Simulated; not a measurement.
# CH2CuFO2 at 2 levels of theory: results, times and hardware

CH2CuFO2 has 7 atoms, and is taken here as neutral and with spin multiplicity 1. A run at the r²SCAN-D4/def2-SVP level (97 basis functions) took 2.9 s, on 1 thread of an Arm Neoverse V1.

Neighbour distances: Cu–O 1.88 Å, C–O 1.14 to 1.16 Å, Cu–H 1.44 Å, F–H 0.94 Å. No bond of normal length joins CHCuO2 and HF, which come within 2.02 Å. Single points, computed with an electronic-structure code. Hardware for each run: 1 thread of an Arm Neoverse V1.

| Method | Basis | Energy (hartree) | Wall time | Notes |
| --- | --- | --- | --- | --- |
| r²SCAN-D4 | def2-SVP (97 functions) | −1929.51309 | 2.9 s | no search from other starts |
| HF | STO-3G (40 functions) | −1904.31373 | 2.9 s |  |

No cost ratio is given, since the runs differ in settings.

The r²SCAN-D4/def2-SVP run was launched with `dft run input.yaml --threads 1 --pin off --max-ram 2610MiB --events-out events.jsonl --progress --plain --runs-dir runs`.

Each time is the wall time of a single run on a host shared with other jobs, which makes it rough. The program was a development build of December 2026, and later builds may differ in speed. Unless noted, its times include a search for a lower state from other starts. The results hold for the settings shown, and need not be converged.
